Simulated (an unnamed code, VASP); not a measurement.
How long does HSE06 take for Al32O49?

The system is a supercell of composition Al32O49 with a charge of −2 per cell. A run at the HSE06 level (81 atoms, 1×1×1 k mesh) needed 54 s in the unnamed code, on 8 threads of an Intel Xeon Platinum 8488C (Sapphire Rapids).

Cell: 81 atoms, edges of 10.361 Å, angles of 55.3°, 8.65 Å³ per atom. Single points with forces, computed with the unnamed code. Settings: no spin polarisation. Hardware for each run: 8 threads of an Intel Xeon Platinum 8488C (Sapphire Rapids).

Method  Basis                         k mesh         Gap (eV)  Largest force (eV/Å)  Wall time
PBE     PAW (an earlier set), 420 eV  1×1×1 shifted  3.98      0.026                 5.5 s
r²SCAN  PAW (an earlier set), 500 eV  1×1×1          4.46      0.203                 5.3 s
HSE06   PAW (an earlier set), 420 eV  1×1×1          5.50      0.234                 54 s

No ratio to PBE is drawn for r²SCAN or HSE06, since the runs differ in settings.

Cell: 81 atoms, edges of 10.361 Å, angles of 55.3°, 8.65 Å³ per atom. Its atoms' positions may differ from those above. Single points with forces and stress, computed with VASP 6.6.1. Settings: plane waves to 520 eV with PAW (Al, O); a 1×1×1 k mesh; no spin polarisation.

Method  Largest force (eV/Å)  Hardware                                              Notes
PBE     0.018                 1 MPI rank, Intel Xeon (Emerald Rapids)
HSE06   0.161                 1 × NVIDIA H100 + 4 MPI ranks, AMD EPYC 7R13 (Zen 3)  PRECFOCK = Fast

The HSE06 (unnamed code) run was launched with:
    dft run input.yaml --threads 8 --pin off --max-ram 19783MiB --backend cpu --events-out ev --progress --plain --runs-dir out

Times are wall-clock times, each measured once on a shared host, where other jobs can slow it. The times of the unnamed code are those of a development build of December 2026. Gaps lie between the cell's highest filled and lowest empty level on the k mesh. The 1×1×1 mesh is coarse, and a denser one would cost more. The results hold for the settings shown, and need not be converged.
